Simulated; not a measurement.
# What r²SCAN and CCSD(T) cost for C4H7F3OSi

C4H7F3OSi (SMILES C[SiH](CC=O)C(F)(F)F) has 16 atoms, and is taken here as neutral and with spin multiplicity 1. A run at the CCSD(T)/def2-SVP level (165 basis functions) took 4.4 min, on 2 threads of an Intel Xeon at 2.5 GHz (Skylake/Cascade Lake). Every run below took under five minutes.

Neighbour distances include: Si–C 1.87 to 1.93 Å, C–F 1.35 to 1.36 Å, C–O 1.21 Å, C–C 1.50 Å. Single points, run with an electronic-structure code. Each one ran with 2 threads of an Intel Xeon at 2.5 GHz (Skylake/Cascade Lake).

| Method | Basis | Energy (hartree) | Correlation energy (hartree) | Wall time | Notes |
| --- | --- | --- | --- | --- | --- |
| MP2 | def2-TZVPP (388 functions) | −819.66671 | −1.75482 | 71 s | 13 frozen orbitals |
| CCSD(T) | def2-SVP (165 functions) | −818.63298 | −1.46700 | 4.4 min | 13 frozen orbitals |

No ratio is drawn from the two times, since the runs differ in settings.

Another geometry was used too. Neighbour distances include: Si–C 1.89 to 1.96 Å, C–F 1.35 Å, C–O 1.20 Å, C–C 1.49 Å. Single point, computed with an electronic-structure code. Settings: def2-SVP (165 functions); no search from other starts. r²SCAN-D4 took 6.9 s on 2 threads of an Intel Xeon at 2.5 GHz (Skylake/Cascade Lake). Result: energy −820.12350 hartree, HOMO–LUMO gap 4.42 eV.

The CCSD(T)/def2-SVP run was launched with `dft run input.yaml --threads 2 --pin off --max-ram 5220MiB --events-out events.jsonl --progress --plain --runs-dir runs`.

Each time is the wall time of a single run on a shared host, where other jobs can slow it. The program was a development build of December 2026, and later builds may differ in speed. Unless noted, its times include a search for a lower state from other starts. The results hold for the settings shown, and need not be converged.
